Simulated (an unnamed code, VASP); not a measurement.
Ge: results and run times by method

The system is a crystal of composition Ge. A run at the B3LYP level (2 atoms, 4×4×4 k mesh) finished in 22 s in the unnamed code, on one NVIDIA H100 GPU and 2 threads of an AMD EPYC 7R13 (Zen 3).

Cell: 2 atoms, space group P-3m1, edges of 4.090, 4.090 and 3.327 Å, angles of 90°, 90° and 120°, 24.10 Å³ per atom. Single points with forces and stress, computed with the unnamed code. Settings: no spin polarisation.

Method  Basis        k mesh  Gap (eV)  Pressure (GPa)  Largest force (eV/Å)  Wall time  Hardware                                            Notes
PBE     PAW, 420 eV  8×8×8   none      −1.6            0.001                 2.2 s      1 thread, Intel Xeon at 2.3 GHz                     also fields on a grid
r²SCAN  PAW, 500 eV  4×4×5   none      −3.8            0.110                 2.5 s      2 threads, Arm Neoverse V2                          also DOS
HF      PAW, 420 eV  4×4×4   none      0.0             1.088                 11 s       1 × NVIDIA H100 + 2 threads, AMD EPYC 7R13 (Zen 3)
B3LYP   PAW, 420 eV  4×4×4   none      0.7             0.484                 22 s       1 × NVIDIA H100 + 2 threads, AMD EPYC 7R13 (Zen 3)
HSE06   PAW, 420 eV  4×4×4   none      −3.2            0.376                 25 s       1 × NVIDIA H100 + 2 threads, AMD EPYC 7R13 (Zen 3)  also bands on a path and fields on a grid
PBE0    PAW, 420 eV  4×4×4   none      −3.0            0.471                 6.6 s      1 × NVIDIA H100 + 2 threads, AMD EPYC 7R13 (Zen 3)  also fields on a grid

No ratio to PBE is drawn for the higher levels, since the runs differ in hardware and settings.

The cell is the same as above. Single points with forces and stress, run with VASP 6.6.1. Settings: no spin polarisation.

Method  Basis               k mesh  Gap (eV)  Pressure (GPa)  Largest force (eV/Å)  Hardware                                                 Notes
PBE     PAW (Ge_d), 520 eV  5×5×5   none      −2.1            0.135                 1 MPI rank, Intel Xeon Platinum 8259CL (Cascade Lake)
r²SCAN  PAW (Ge_d), 520 eV  4×4×5   none      −3.7            0.094                 1 MPI rank, Intel Xeon Platinum 8559C (Emerald Rapids)   also fields on a grid
HF      PAW (Ge_d), 410 eV  4×4×4   none      −0.8            1.062                 1 MPI rank, Intel Xeon Platinum 8481C (Sapphire Rapids)  also fields on a grid
HSE06   PAW (Ge_d), 410 eV  4×4×4   none      −3.5            0.377                 1 MPI rank, Intel Xeon Platinum 8259CL (Cascade Lake)

The starting cell is the same as above. Relaxation of cell and atoms, computed with the unnamed code. Settings: plane waves to 420 eV with PAW; a 4×4×4 k mesh; no spin polarisation. HSE06 took 66 s on one NVIDIA H100 GPU and 2 threads of an AMD EPYC 7R13 (Zen 3). Result: relaxed volume 23.27 Å³/atom, no gap.

Each step of the HSE06 (VASP) run was launched with:
    mpirun -np 1 vasp_std > vasp.out

Times are wall-clock times, each measured once on a shared host, where other jobs can slow it. Other jobs may have used the GPU too. The times of the unnamed code are those of a development build of December 2026. The 4×4×4 mesh is coarse, and a denser one would cost more. The results hold for the settings shown, and need not be converged.
